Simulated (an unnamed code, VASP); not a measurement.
# How long does r²SCAN take for AuHgF3?

The system is a crystal of composition AuHgF3. A relaxation of cell and atoms at the r²SCAN+rVV10 level (10 atoms, 6×6×6 k mesh) finished in 1.8 min in the unnamed code, on 4 threads of an Arm Neoverse V1.

Starting cell: 10 atoms, space group R3c, edges of 5.590 Å, angles of 68.3°, 14.51 Å³ per atom. Relaxation of cell and atoms, run with the unnamed code. Settings: plane waves to 500 eV with PAW; a 6×6×6 k mesh; no spin polarisation. r²SCAN+rVV10 took 1.8 min on 4 threads of an Arm Neoverse V1. Result: relaxed volume 14.34 Å³/atom, gap 0.02 eV.

The cell is the same as at the start above. Single point with forces and stress, computed with VASP 6.6.1. Settings: plane waves to 600 eV with PAW (Au, F, Hg); a 4×4×4 k mesh; no spin polarisation; PBEsol. Result: no gap, pressure 0.3 GPa, largest force 0.062 eV/Å.

The r²SCAN+rVV10 run was launched with `dft run input.yaml --threads 4 --pin off --max-ram 4608MiB --backend cpu --events-out ev --progress --plain --runs-dir out`.

Times are wall-clock times, each measured once on a shared host, where other jobs can slow it. The unnamed code was a development build of December 2026, and later builds may differ in speed. Gaps are read on the k mesh, which can miss the band edges. The results hold for the settings shown, and need not be converged.
